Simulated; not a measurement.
# The cost of calculations on C5H10O3

C5H10O3 (SMILES CC1(C)OCOCO1) has 18 atoms, and is taken here as neutral and with spin multiplicity 1. A run at the r²SCAN-D4/def2-SVP level (162 basis functions) finished in 2.7 s, on 4 threads of an Arm Neoverse V1.

Neighbour distances: C–O 1.39 to 1.42 Å, C–C 1.53 to 1.54 Å, C–H 1.08 to 1.11 Å. Single points, run with an electronic-structure code. Hardware for each run: 4 threads of an Arm Neoverse V1.

| Method | Basis | Energy (hartree) | Wall time | Notes |
| --- | --- | --- | --- | --- |
| r²SCAN-D4 | def2-SVP (162 functions) | −421.66341 | 2.7 s | no search from other starts |
| HF | STO-3G (50 functions) | −414.41725 | 0.26 s |  |

No ratio is drawn from the two times, since the runs differ in settings.

The r²SCAN-D4/def2-SVP run was launched with `dft run input.yaml --threads 4 --pin off --max-ram 7830MiB --events-out events.jsonl --progress --plain --runs-dir runs`.

Each time is the wall time of a single run on a shared host, where other jobs can slow it. The times of the program are those of a development build of December 2026. Unless noted, its times include a search for a lower state from other starts. The results hold for the settings shown, and need not be converged.
